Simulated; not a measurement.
# How long does HSE06 take for Hf7CoO15?

The system is a supercell of composition Hf7CoO15 with a charge of +1 per cell. A run at the HSE06 level (23 atoms, 1×1×1 shifted k mesh) finished in 57 s, on one NVIDIA H100 GPU and 2 threads of an AMD EPYC 7R13 (Zen 3), building on an earlier run. Every run below took under a minute.

Cell: 23 atoms, edges of 7.471, 6.784 and 7.336 Å, angles of 63.8°, 65.7° and 61.7°, 12.35 Å³ per atom. Single points with forces, run with an electronic-structure code. Settings: a 1×1×1 shifted k mesh; no spin polarisation. Each run used one NVIDIA H100 GPU and 2 threads of an AMD EPYC 7R13 (Zen 3).

| Method | Basis | Gap (eV) | Largest force (eV/Å) | Wall time | Notes |
| --- | --- | --- | --- | --- | --- |
| PBE | PAW (an earlier set), 550 eV | 0.63 | 0.006 | 24 s |  |
| r²SCAN | PAW (an earlier set), 500 eV | 1.41 | 0.198 | 15 s |  |
| HSE06 | PAW (an earlier set), 420 eV | 3.32 | 0.290 | 57 s | started from an earlier run; also populations and analysis of states |

No ratio to PBE is drawn for r²SCAN or HSE06, since the runs differ in settings.

Times are wall-clock times, each measured once on a host shared with other jobs, which makes it rough. Other jobs may have used the GPU too. The program was a development build of December 2026, and later builds may differ in speed. Gaps lie between the cell's highest filled and lowest empty level on the k mesh. The 1×1×1 mesh is coarse, and a denser one would cost more. The results hold for the settings shown, and need not be converged.
